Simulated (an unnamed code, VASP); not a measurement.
# What r²SCAN cost for LiBiSe2

The system is a crystal of composition LiBiSe2. A relaxation of cell and atoms at the r²SCAN+rVV10 level (8 atoms, 6×6×2 k mesh) finished in 84 min in VASP, with 1 MPI rank on an AMD EPYC (Zen 5).

Starting cell: 8 atoms, space group P4/nmm, edges of 4.067, 4.067 and 11.942 Å, angles of 90°, 24.69 Å³ per atom. Relaxation of cell and atoms, run with VASP 6.6.1. Settings: plane waves to 600 eV with PAW (Bi_d, Li_sv, Se); a 6×6×2 k mesh; no spin polarisation. r²SCAN+rVV10 took 84 min with 1 MPI rank on an AMD EPYC (Zen 5). Result: relaxed volume 25.12 Å³/atom, gap 0.90 eV.

The time of r²SCAN+rVV10 includes a first step with PBE, which took 97 s.

Starting cell: 8 atoms, space group P1, edges of 3.993, 4.118 and 12.050 Å, angles of 89.8°, 89.6° and 91.5°, 24.76 Å³ per atom. Relaxation of cell and atoms, run with the unnamed code. Settings: plane waves to 420 eV with PAW; a 4×4×2 k mesh; no spin polarisation; PBEsol. Result: relaxed volume 24.63 Å³/atom, gap 0.65 eV.

Each step of the r²SCAN+rVV10 run was launched with `mpirun -np 1 vasp_std > vasp.out`.

Each time is the wall time of a single run on a host shared with other jobs, which makes it rough. Gaps are read on the k mesh, which can miss the band edges. Results belong to these settings; their convergence is not shown here.
